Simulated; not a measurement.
# Si3H3Cl: results and run times by method

Si3H3Cl has 7 atoms, and is taken here with a charge of +1 and with spin multiplicity 2. A run at the CCSD(T)/def2-SVP level (87 basis functions) took 8.7 s, on 2 threads of an AMD EPYC 7R43 (Zen 3). Every run below took under a minute.

Neighbour distances: Si–Cl 2.01 Å, Si–Si 2.28 to 2.75 Å, Si–H 1.49 Å. Single points, run with an electronic-structure code. Settings: unrestricted. Each run used 2 threads of an AMD EPYC 7R43 (Zen 3).
- PBE0 (def2-TZVPD, 202 functions; also forces): 15 s; energy −1329.69160 hartree
- MP2 (def2-TZVPP, 210 functions; 20 frozen orbitals): 13 s; energy −1328.27631 hartree, correlation energy −0.48411 hartree
- CCSD(T) (def2-SVP, 87 functions; 20 frozen orbitals): 8.7 s; energy −1327.77053 hartree, correlation energy −0.45111 hartree

No ratio to PBE0/def2-TZVPD is drawn for MP2/def2-TZVPP or CCSD(T)/def2-SVP, since the runs differ in settings. ⟨S²⟩ of the unrestricted determinant reaches 0.95, against 0.75 for a pure spin state.

The CCSD(T)/def2-SVP run was launched with `dft run input.yaml --threads 2 --pin off --max-ram 4350MiB --events-out events.jsonl --progress --plain --runs-dir runs`.

Each time is the wall time of a single run on a shared host, where other jobs can slow it. The program was a development build of December 2026, and later builds may differ in speed. Unless noted, its times include a search for a lower state from other starts. The results hold for the settings shown, and need not be converged.
